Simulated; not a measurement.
How long does CCSD(T) take for C4H6AlNO?

C4H6AlNO has 13 atoms, and is taken here as neutral and with spin multiplicity 1. A run at the CCSD(T)/def2-SVP level (132 basis functions) took 63 s, on 2 threads of an AMD EPYC (Zen 3). Every run below took under five minutes.

Neighbour distances include: Al–O 1.72 Å, Al–C 1.94 to 1.95 Å, C–O 1.36 Å, C–N 1.18 Å. Single points, computed with an electronic-structure code. Each one ran with 2 threads of an AMD EPYC (Zen 3).

Method   Basis                       Energy (hartree)  Correlation energy (hartree)  Wall time  Notes
MP2      def2-TZVPP (312 functions)  −527.50379        −1.13910                      30 s       11 frozen orbitals
CCSD(T)  def2-SVP (132 functions)    −526.95674        −1.00838                      63 s       11 frozen orbitals

No ratio is drawn from the two times, since the runs differ in settings.

Another geometry was used too. Neighbour distances include: Al–O 1.65 Å, Al–C 1.98 Å, C–O 1.35 Å, C–N 1.15 Å. Single point, computed with an electronic-structure code. Settings: def2-SVP (132 functions); no search from other starts. r²SCAN-D4 took 5.4 s on 2 threads of an AMD EPYC (Zen 3). Result: energy −527.98744 hartree, HOMO–LUMO gap 4.06 eV.

The CCSD(T)/def2-SVP run was launched with:
    dft run input.yaml --threads 2 --pin off --max-ram 5220MiB --events-out events.jsonl --progress --plain --runs-dir runs

Each time is the wall time of a single run on a shared host, where other jobs can slow it. The program was a development build of December 2026, and later builds may differ in speed. Unless noted, its times include a search for a lower state from other starts. The results hold for the settings shown, and need not be converged.
